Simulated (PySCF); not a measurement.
# YbP10 at 4 levels of theory: results, times and hardware

YbP10 has 11 atoms, and is taken here with a charge of +1 and with spin multiplicity 1. A run at the B3LYP level (213 basis functions) finished in 26 s in PySCF, on 4 threads of an Arm Neoverse V1, building on an earlier run. Every run below took under a minute.

Neighbour distances: Yb–P 2.99 Å, P–P 2.15 Å. Single points with forces, run with PySCF 2.14.0. Settings: Yb lcecp-1-SVP with ECP59, P def2-SVP (213 functions); density fitting; 13 f electrons in the core, outside the multiplicity; started from an earlier run. Hardware for each run: 4 threads of an Arm Neoverse V1.

| Method | Energy (hartree) | HOMO–LUMO gap (eV) | Wall time |
| --- | --- | --- | --- |
| BP86 | −3452.25585 | 1.32 | 17 s |
| revPBE | −3451.23843 | 1.37 | 18 s |
| B3LYP | −3451.98422 | 2.64 | 26 s |
| CAM-B3LYP | −3451.79608 | 5.12 | 41 s |

No ratio to BP86 is drawn for B3LYP or CAM-B3LYP, because of a start from an earlier run.

The B3LYP run was launched with `OMP_NUM_THREADS=4 python run.py`.

Each time is the wall time of a single run on a shared host, where other jobs can slow it. The results hold for the settings shown, and need not be converged.
